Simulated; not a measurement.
# AlSiNH2F: results and run times by method

AlSiNH2F (SMILES [F][AlH-]1[NH+]=[Si]1) has 6 atoms, and is taken here as neutral and with spin multiplicity 2. A run at the CCSD(T)/def2-SVP level (74 basis functions) needed 14 s, on 1 thread of an Intel Xeon at 2.5 GHz (Skylake/Cascade Lake). Every run below took under a minute.

Neighbour distances include: Al–Si 2.71 Å, Al–F 1.67 Å, Si–N 1.71 Å, Al–N 1.84 Å. Single points, computed with an electronic-structure code. Settings: unrestricted. Hardware for each run: 1 thread of an Intel Xeon at 2.5 GHz (Skylake/Cascade Lake).

| Method | Basis | Energy (hartree) | Correlation energy (hartree) | Dipole (D) | Wall time | Notes |
| --- | --- | --- | --- | --- | --- | --- |
| PBE0 | def2-TZVPD (181 functions) | −687.47842 | – | 2.78 | 22 s | also forces |
| MP2 | def2-TZVPP (174 functions) | −686.68974 | −0.61837 | – | 20 s | 12 frozen orbitals |
| CCSD(T) | def2-SVP (74 functions) | −686.20985 | −0.52520 | – | 14 s | 12 frozen orbitals |

No ratio to PBE0/def2-TZVPD is drawn for MP2/def2-TZVPP or CCSD(T)/def2-SVP, since the runs differ in settings.

Another geometry was used too. Neighbour distances include: Al–Si 2.46 Å, Al–F 1.66 Å, Si–N 1.71 Å, Al–N 1.87 Å. Single point, run with an electronic-structure code. Settings: def2-SVP (74 functions); unrestricted; no search from other starts. r²SCAN-D4 took 7.5 s on 1 thread of an Intel Xeon at 2.5 GHz (Skylake/Cascade Lake). Result: energy −687.36236 hartree.

The CCSD(T)/def2-SVP run was launched with `dft run input.yaml --threads 1 --pin off --max-ram 2610MiB --events-out events.jsonl --progress --plain --runs-dir runs`.

Times are wall-clock times, each measured once on a host shared with other jobs, which makes it rough. The times of the program are those of a development build of December 2026. Unless noted, its times include a search for a lower state from other starts. The results hold for the settings shown, and need not be converged.
